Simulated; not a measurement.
# How long does RPA@PBE take for Be2?

Be2 has 2 atoms, and is taken here with a charge of +1 and with spin multiplicity 4, which need not be its ground state. A run at the RPA@PBE/cc-pVQZ level (110 basis functions) finished in 6.5 s, on 1 thread of an Arm Neoverse V2.

Neighbour distances: Be–Be 2.15 Å. Single points, computed with an electronic-structure code. Each one ran with 1 thread of an Arm Neoverse V2.

| Method | Basis | Energy (hartree) | Correlation energy (hartree) | Wall time | Notes |
| --- | --- | --- | --- | --- | --- |
| PBE | cc-pVQZ (110 functions) | −28.88931 | – | 4.0 s | unrestricted |
| r²SCAN | cc-pVQZ (110 functions) | −28.94208 | – | 11 s | unrestricted; also forces |
| HF | cc-pVQZ (110 functions) | −28.81906 | – | 1.3 s | unrestricted |
| B3LYP | cc-pVQZ (110 functions) | −28.95569 | – | 7.0 s | unrestricted |
| HSE06 | cc-pVQZ (110 functions) | −28.89489 | – | 7.0 s | unrestricted |
| r²SCAN0 | cc-pVQZ (110 functions) | −28.93551 | – | 8.0 s | unrestricted |
| B2PLYP | cc-pVQZ (110 functions) | −28.90494 | – | 8.0 s | 2 frozen orbitals; unrestricted |
| RPA@PBE | cc-pVQZ (110 functions) | −28.90343 | −0.11122 | 6.5 s | 2 frozen orbitals; unrestricted |
| MRCISD+Q(3,7) | x2c-TZVPPall (38 functions) | −28.82704 | – | 1.8 s | frozen core; restricted open-shell |
| CCSD(T) | 6-31++G** (38 functions) | −28.82711 | −0.01352 | 1.6 s | no frozen orbitals; restricted open-shell |
| CCSDT | STO-3G (10 functions) | −28.43983 | −0.00166 | 0.60 s | no frozen orbitals; unrestricted; scalar-relativistic; also forces |

No ratio to PBE/cc-pVQZ is drawn for the higher levels, because of different settings or searches for a lower state.

The RPA@PBE/cc-pVQZ run was launched with `dft run in.yaml --threads 1 --pin off --events-out ev --progress --plain --max-ram 2393MiB`.

Times are wall-clock times, each measured once on a host shared with other jobs, which makes it rough. The program was a development build of December 2026, and later builds may differ in speed. Unless noted, its times include a search for a lower state from other starts. The results hold for the settings shown, and need not be converged.
